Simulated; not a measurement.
# How long does CCSD(T) take for CF4?

CF4 has 5 atoms, and is taken here with a charge of −1 and with spin multiplicity 2. A run at the CCSD(T)/def2-SVP level (70 basis functions) finished in 20 s, on 1 thread of an Arm Neoverse V2. Every run below took under a minute.

Neighbour distances: C–F 1.36 to 1.42 Å. No bond of normal length joins CF3 and F, which come within 1.91 Å. Single points, run with an electronic-structure code. Settings: def2-SVP (70 functions); unrestricted. Each run used 1 thread of an Arm Neoverse V2.

| Method | Energy (hartree) | Correlation energy (hartree) | Wall time | Notes |
| --- | --- | --- | --- | --- |
| BLYP | −437.02586 | – | 2.0 s |  |
| PBE | −436.65555 | – | 2.0 s |  |
| r²SCAN | −436.88817 | – | 5.1 s |  |
| HF | −435.18332 | – | 0.71 s |  |
| B3LYP | −437.06769 | – | 2.7 s |  |
| PBE0-D4 | −436.65315 | – | 2.9 s |  |
| ωB97M-V | −436.95466 | – | 12 s |  |
| B2PLYP | −436.73311 | – | 3.9 s | 5 frozen orbitals |
| MP2 | −436.04502 | −0.86170 | 0.91 s | 5 frozen orbitals |
| RPA@PBE | −436.39509 | −1.26448 | 2.9 s | 5 frozen orbitals |
| CCSD(T) | −436.07396 | −0.89063 | 20 s | 5 frozen orbitals |

No ratio to PBE is drawn for the higher levels, because of different settings or searches for a lower state. MP2 gives 97 % of the correlation energy of CCSD(T).

The CCSD(T) run was launched with `dft run input.yaml --threads 1 --pin off --max-ram 3480MiB --events-out events.jsonl --progress --plain --runs-dir runs`.

Each time is the wall time of a single run on a host shared with other jobs, which makes it rough. The times of the program are those of a development build of December 2026. Unless noted, its times include a search for a lower state from other starts. Results belong to these settings; their convergence is not shown here.
